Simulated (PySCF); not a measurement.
# C3H8FNSi at 5 levels of theory: results, times and hardware

C3H8FNSi (SMILES C=C(F)[SiH2]NC) has 14 atoms, and is taken here as neutral and with spin multiplicity 1. An NMR calculation at the B3LYP/pcSseg-1 level (149 basis functions) took 12 s in PySCF, on 1 thread of an Arm Neoverse V2. Every run below took under a minute.

Neighbour distances include: Si–N 1.72 Å, Si–C 1.89 Å, C–F 1.35 Å, C–N 1.44 Å. NMR calculations, computed with PySCF 2.14.0 (with in-house routines). Settings: pcSseg-1 (149 functions); density fitting. Hardware for each run: 1 thread of an Arm Neoverse V2.

| Method | Mean C shielding (ppm) | Mean H shielding (ppm) | HOMO–LUMO gap (eV) | Wall time |
| --- | --- | --- | --- | --- |
| KT3 | 82.3 | 27.85 | 4.45 | 17 s |
| PBE | 73.6 | 27.63 | 4.27 | 16 s |
| B3LYP | 71.1 | 27.90 | 6.19 | 12 s |
| BHandHLYP | 75.3 | 28.00 | 9.04 | 11 s |
| PBE0 | 76.8 | 27.74 | 6.63 | 12 s |

On like hardware and at like settings, PBE0 took about 0.71 times as long as PBE. A ratio under one can come from fewer iterations or a quieter host.

Times are wall-clock times, each measured once on a host shared with other jobs, which makes it rough. The results hold for the settings shown, and need not be converged.
